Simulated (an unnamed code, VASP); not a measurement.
How long does r²SCAN take for Os2ZnO4?

The system is a crystal of composition Os2ZnO4. A relaxation of the atoms at the r²SCAN level (14 atoms, 7×7×7 k mesh) took 2.7 min in the unnamed code, on 2 threads of an Arm Neoverse V1, building on an earlier run.

Starting cell: 14 atoms, space group Fd-3m, edges of 6.188 Å, angles of 60°, 11.97 Å³ per atom. Relaxation of the atoms, computed with the unnamed code. Further output: DOS, Bader charges, populations and fields on a grid. Settings: plane waves to 500 eV with PAW; a 7×7×7 k mesh; no spin polarisation; started from an earlier run. r²SCAN took 2.7 min on 2 threads of an Arm Neoverse V1. Result: no gap.

Another cell: 14 atoms, space group Fd-3m, edges of 5.744 Å, angles of 60°, 9.57 Å³ per atom. Single point with forces and stress, run with VASP 6.6.1. Settings: plane waves to 600 eV with PAW (O, Os, Zn); a 6×6×6 k mesh; no spin polarisation; PBE. Result: no gap, pressure 77.0 GPa, largest force 4.569 eV/Å.

The forces show that the atoms are well away from equilibrium.

The r²SCAN run was launched with:
    dft run input.yaml --threads 2 --pin off --max-ram 2560MiB --backend cpu --events-out ev --progress --plain --runs-dir out

Each time is the wall time of a single run on a shared host, where other jobs can slow it. The times of the unnamed code are those of a development build of December 2026. The results hold for the settings shown, and need not be converged.
